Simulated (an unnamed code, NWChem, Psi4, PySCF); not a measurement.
# What PBE and CCSD(T) cost for CH6Ge

CH6Ge has 8 atoms, and is taken here with a charge of +1 and with spin multiplicity 2. A run at the CCSD(T)/def2-SVPD level (106 basis functions) took 3.0 min in the unnamed code, on 1 thread of an Arm Neoverse V1.

Neighbour distances: Ge–C 1.95 Å, Ge–H 1.54 Å, C–H 1.09 Å. Single points, run with the unnamed code. Settings: def2-SVPD (106 functions); unrestricted. Hardware for each run: 1 thread of an Arm Neoverse V1.

| Method | Energy (hartree) | Correlation energy (hartree) | Wall time | Notes |
| --- | --- | --- | --- | --- |
| BLYP | −2118.03020 | – | 58 s |  |
| PBE | −2117.62651 | – | 43 s |  |
| r²SCAN | −2117.97474 | – | 67 s |  |
| HF | −2116.04762 | – | 19 s |  |
| B3LYP | −2118.05833 | – | 48 s |  |
| PBE0 | −2117.69048 | – | 32 s |  |
| ωB97M-V | −2117.84145 | – | 3.0 min |  |
| B2PLYP | −2117.57351 | – | 24 s | 10 frozen orbitals |
| MP2 | −2116.41645 | −0.36883 | 17 s | 10 frozen orbitals |
| RPA@PBE | −2116.66414 | −0.67859 | 73 s | 10 frozen orbitals |
| CCSD(T) | −2116.46125 | −0.41362 | 3.0 min | 10 frozen orbitals |

No ratio to PBE is drawn for the higher levels, because of different settings or searches for a lower state. MP2 gives 89 % of the correlation energy of CCSD(T).

The geometry is the same as above. Single points, run with Psi4 1.11. Settings: def2-SVPD (106 functions); unrestricted.

| Method | Energy (hartree) | Correlation energy (hartree) | Hardware | Notes |
| --- | --- | --- | --- | --- |
| revPBE | −2117.84113 | – | 1 thread, Intel Xeon Platinum 8488C (Sapphire Rapids) | also forces |
| TPSS | −2118.00449 | – | 1 thread, Intel Xeon Platinum 8488C (Sapphire Rapids) | also forces |
| ωB97M-V | −2117.82519 | – | 1 thread, Intel Xeon 6975P-C (Granite Rapids) |  |
| B2PLYP | −2117.55836 | – | 1 thread, Intel Xeon 6975P-C (Granite Rapids) | 10 frozen orbitals; density fitting for correlation |
| MP2 | −2116.41645 | −0.36883 | 1 thread, AMD EPYC 9R45 (Zen 5) | 10 frozen orbitals |

The geometry is the same as above. Single points, computed with PySCF 2.14.0. Settings: def2-SVPD (106 functions); unrestricted. Hardware for each run: 1 thread of an Arm Neoverse V1.

| Method | Energy (hartree) | Notes |
| --- | --- | --- |
| PBE | −2117.62651 |  |
| r²SCAN | −2117.97474 |  |
| B3LYP | −2118.05833 |  |
| B2PLYP | −2117.57351 | 10 frozen orbitals |

The geometry is the same as above. Single points, computed with NWChem 7.3.0. Settings: def2-SVPD (106 functions); unrestricted.

| Method | Energy (hartree) | Correlation energy (hartree) | Hardware | Notes |
| --- | --- | --- | --- | --- |
| HF | −2116.04762 | – | 1 thread, Intel Xeon 6975P-C (Granite Rapids) |  |
| PBE0 | −2117.69048 | – | 1 thread, Intel Xeon Platinum 8259CL (Cascade Lake) |  |
| B2PLYP | −2117.55807 | – | 1 thread, Intel Xeon 6975P-C (Granite Rapids) | 10 frozen orbitals |
| MP2 | −2116.41645 | −0.36883 | 1 thread, Intel Xeon 6975P-C (Granite Rapids) | 10 frozen orbitals |

No ratio to HF is drawn for PBE0, B2PLYP or MP2, since the runs differ in hardware or settings.

The CCSD(T) run was launched with `dft run input.yaml --threads 1 --pin off --max-ram 3480MiB --events-out events.jsonl --progress --plain --runs-dir runs`.

Times are wall-clock times, each measured once on a shared host, where other jobs can slow it. The times of the unnamed code are those of a development build of December 2026. Unless noted, its times include a search for a lower state from other starts. Results belong to these settings; their convergence is not shown here.
